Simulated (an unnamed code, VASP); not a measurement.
# What PBE and r²SCAN cost for Li3BN2

The system is a periodic cell of composition Li3BN2. A run at the r²SCAN level (24 atoms, 6×4×5 k mesh) took 52 s in the unnamed code, on 1 thread of an Intel Xeon 6975P-C (Granite Rapids).

Cell: 24 atoms, space group P2_1/c, edges of 5.095, 7.019 and 6.700 Å, angles of 90°, 112.9° and 90°, 9.20 Å³ per atom. Single points with forces, stress, populations and field gradients, computed with the unnamed code. Settings: a 6×4×5 k mesh; no spin polarisation. Hardware for each run: 1 thread of an Intel Xeon 6975P-C (Granite Rapids).

| Method | Basis | Gap (eV) | Pressure (GPa) | Largest force (eV/Å) | Wall time |
| --- | --- | --- | --- | --- | --- |
| PBE | PAW, 420 eV | 3.56 | 2.7 | 0.395 | 26 s |
| r²SCAN | PAW, 500 eV | 4.03 | 0.5 | 0.037 | 52 s |

No ratio is drawn from the two times, since the runs differ in settings.

The cell is the same as above. Single point with forces, stress and field gradients, run with VASP 6.6.1. Settings: plane waves to 520 eV with PAW (B, Li_sv, N); a 6×4×5 k mesh; no spin polarisation. r²SCAN result: gap 4.06 eV, largest force 0.052 eV/Å.

The r²SCAN (unnamed code) run was launched with `dft run input.yaml --threads 1 --pin off --max-ram 2560MiB --backend cpu --events-out ev --progress --plain --runs-dir out`.

Each time is the wall time of a single run on a shared host, where other jobs can slow it. The times of the unnamed code are those of a development build of December 2026. Gaps are read on the k mesh, which can miss the band edges. Results belong to these settings; their convergence is not shown here.
